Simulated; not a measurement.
# What PBE and CCSD(T) cost for C2H5F3NTa

C2H5F3NTa has 12 atoms, and is taken here with a charge of +1 and with spin multiplicity 2. A run at the CCSD(T)/def2-SVP level (141 basis functions) needed 4.6 min, on 4 threads of an Arm Neoverse V1, building on an earlier run.

Neighbour distances include: Ta–F 1.90 Å, Ta–N 1.77 Å, C–N 1.43 Å, C–C 1.53 Å. Single points, run with an electronic-structure code. Settings: unrestricted; no search from other starts; core potential. Each one ran with 4 threads of an Arm Neoverse V1.

| Method | Basis | Energy (hartree) | Correlation energy (hartree) | Wall time | Notes |
| --- | --- | --- | --- | --- | --- |
| PBE-D4 | def2-TZVP (256 functions) | −490.21690 | – | 14 s | started from an earlier run |
| r²SCAN-D4 | def2-TZVP (256 functions) | −490.45718 | – | 32 s | started from an earlier run |
| PBE0-D4 | def2-TZVP (256 functions) | −490.15744 | – | 26 s |  |
| CCSD(T) | def2-SVP (141 functions) | −488.68209 | −1.33016 | 4.6 min | 6 frozen orbitals; started from an earlier run |

No ratio to PBE-D4/def2-TZVP is drawn for r²SCAN-D4/def2-TZVP, PBE0-D4/def2-TZVP or CCSD(T)/def2-SVP, because of different settings or a start from an earlier run.

The CCSD(T)/def2-SVP run was launched with `dft run in.yaml --threads 4 --pin off --events-out ev --progress --plain --max-ram 8704MiB`.

Each time is the wall time of a single run on a host shared with other jobs, which makes it rough. The program was a development build of December 2026, and later builds may differ in speed. The results hold for the settings shown, and need not be converged.
